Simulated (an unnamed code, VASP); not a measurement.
# How long does r²SCAN take for Cu24CHO2?

The system is a slab of composition Cu24CHO2. A run at the r²SCAN level (28 atoms, 4×6×1 k mesh) needed 2.9 min in the unnamed code, on 12 threads of an Arm Neoverse N1.

Cell: 28 atoms, edges of 7.700, 5.134 and 25.287 Å, angles of 90°, 90° and 60°. Single point with forces and stress, run with VASP 6.6.1. Settings: plane waves to 520 eV with PAW (C, Cu, H, O); a 4×6×1 k mesh; no spin polarisation; PBE. Result: no gap, largest force 0.299 eV/Å.

Cell: 28 atoms, edges of 7.700, 5.134 and 25.287 Å, angles of 90°, 90° and 60°. Its atoms' positions may differ from those above. Single point with forces, computed with the unnamed code. Settings: plane waves to 500 eV with PAW; a 4×6×1 k mesh; no spin polarisation. r²SCAN took 2.9 min on 12 threads of an Arm Neoverse N1. Result: no gap, largest force 0.559 eV/Å.

The forces show that the atoms are well away from equilibrium.

The r²SCAN run was launched with `dft run input.yaml --threads 12 --pin off --max-ram 20480MiB --backend cpu --events-out ev --progress --plain --runs-dir out`.

Times are wall-clock times, each measured once on a shared host, where other jobs can slow it. The unnamed code was a development build of December 2026, and later builds may differ in speed. Results belong to these settings; their convergence is not shown here.
